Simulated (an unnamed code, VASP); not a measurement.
How long does HSE06 take for Si16C15?

The system is a supercell of composition Si16C15 with a charge of −2 per cell. A run at the HSE06 level (31 atoms, 1×1×1 shifted k mesh) needed 4.0 min in VASP, with 1 MPI rank on an Intel Xeon.

Cell: 31 atoms, edges of 6.188, 6.188 and 10.129 Å, angles of 90°, 90° and 120°, 10.83 Å³ per atom. Single points with forces and stress, run with VASP 6.6.1. Settings: a 1×1×1 shifted k mesh; no spin polarisation; symmetry off.

Method  Basis                Largest force (eV/Å)  Wall time  Hardware                                                 Notes
LDA     PAW (C, Si), 520 eV  0.222                 59 s       1 MPI rank, Intel Xeon
PBE     PAW (C, Si), 520 eV  0.034                 60 s       1 MPI rank, Intel Xeon
r²SCAN  PAW (C, Si), 580 eV  0.229                 8.2 min    1 MPI rank, Intel Xeon Platinum 8481C (Sapphire Rapids)
HSE06   PAW (C, Si), 520 eV  0.226                 4.0 min    1 MPI rank, Intel Xeon                                   PRECFOCK = Fast

No ratio to PBE is drawn for r²SCAN or HSE06, since the runs differ in hardware or settings. The times of r²SCAN and HSE06 include a first step with PBE, which took 2.1 min and 77 s.

The cell is the same as above. Single points with forces, computed with the unnamed code. Settings: a 1×1×1 shifted k mesh; no spin polarisation. Each run used one NVIDIA H100 GPU and 2 threads of an AMD EPYC 7R13 (Zen 3).

Method  Basis                         Gap (eV)  Largest force (eV/Å)
PBE     PAW (an earlier set), 550 eV  1.10      0.036
r²SCAN  PAW (an earlier set), 500 eV  1.32      0.205

Another structure of this composition, at the start: 31 atoms, edges of 6.155, 6.155 and 10.077 Å, angles of 90°, 90° and 120°, 10.67 Å³ per atom. Relaxation of the atoms, run with the unnamed code. Further output: fields on a grid. Settings: plane waves to 500 eV with PAW; a 2×2×2 k mesh; no spin polarisation; r²SCAN. Result: no gap.

Each step of the HSE06 run was launched with:
    mpirun -np 1 vasp_std > vasp.out

Times are wall-clock times, each measured once on a shared host, where other jobs can slow it. Gaps lie between the cell's highest filled and lowest empty level on the k mesh. The 1×1×1 and 2×2×2 meshes are coarse, and a denser one would cost more. The results hold for the settings shown, and need not be converged.
